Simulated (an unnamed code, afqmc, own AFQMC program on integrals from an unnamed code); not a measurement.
# Timings for RuGe: PBE and more

RuGe has 2 atoms, and is taken here with a charge of +1 and with spin multiplicity 6, which need not be its ground state.

Neighbour distances: Ru–Ge 2.53 Å. Single points, run with the unnamed code. Settings: core potential.

| Method | Basis | Energy (hartree) | Correlation energy (hartree) | Wall time | Hardware | Notes |
| --- | --- | --- | --- | --- | --- | --- |
| PBE | def2-SVP (63 functions) | −2170.94235 | – | 31 s | 1 thread, Arm Neoverse V1 | unrestricted |
| revPBE | def2-SVP (63 functions) | −2171.14281 | – | 25 s | 1 thread, Arm Neoverse V1 | unrestricted |
| r²SCAN | def2-SVP (63 functions) | −2171.27019 | – | 99 s | 1 thread, Arm Neoverse V1 | unrestricted |
| HF | def2-SVP (63 functions) | −2168.95207 | – | 21 s | 1 thread, Arm Neoverse V1 | unrestricted |
| B3LYP | def2-SVP (63 functions) | −2171.31317 | – | 35 s | 1 thread, Arm Neoverse V1 | unrestricted |
| PBE0 | def2-SVP (63 functions) | −2170.96542 | – | 23 s | 1 thread, Arm Neoverse V1 | unrestricted |
| ωB97M-V | def2-SVP (63 functions) | −2171.03565 | – | 3.5 min | 1 thread, Arm Neoverse V1 | unrestricted |
| B2PLYP | def2-SVP (63 functions) | −2170.61643 | – | 50 s | 1 thread, Arm Neoverse V1 | 18 frozen orbitals; unrestricted |
| MP2 | def2-SVP (63 functions) | −2169.10792 | −0.16518 | 2.3 s | 1 thread, Arm Neoverse V1 | 18 frozen orbitals; restricted open-shell; no search from other starts |
| RPA@PBE | def2-SVP (63 functions) | −2169.23321 | −0.32976 | 24 s | 1 thread, Arm Neoverse V1 | 18 frozen orbitals; unrestricted |
| RPA@PBE | def2-TZVPP (104 functions) | −2169.62904 | −0.44194 | 9.0 s | 1 × NVIDIA H100 + 2 threads, AMD EPYC 7R13 (Zen 3) | 18 frozen orbitals; unrestricted |

No ratio to PBE/def2-SVP is drawn for the higher levels, because of different hardware or settings or searches for a lower state.

Another geometry was used too. Neighbour distances: Ru–Ge 2.27 Å. Single point, run with afqmc (an in-house AFQMC program). Settings: def2-SVP (63 functions); unrestricted; 11 correlated electrons; integrals made beforehand. AFQMC/HF (phaseless, with the HF trial state; statistical error 1.08 millihartree) result: energy −2169.13326 hartree.

The AFQMC/HF/def2-SVP run was launched with `afqmc ham --method phaseless --trial hf --walkers 4000 --populations 20 --least-time 40 --time-step 0.005 --steps-per-block 20 --equilibration-blocks 160 --max-blocks 4000 --target-error 0.001 --factor-cut 1e-05 --start spin_pure --seed 4813 --taylor-order 6`.

Each time is the wall time of a single run on a shared host, where other jobs can slow it. Other jobs may have used the GPU too. The times of the unnamed code are those of a development build of December 2026. Unless noted, its times include a search for a lower state from other starts. Results belong to these settings; their convergence is not shown here.
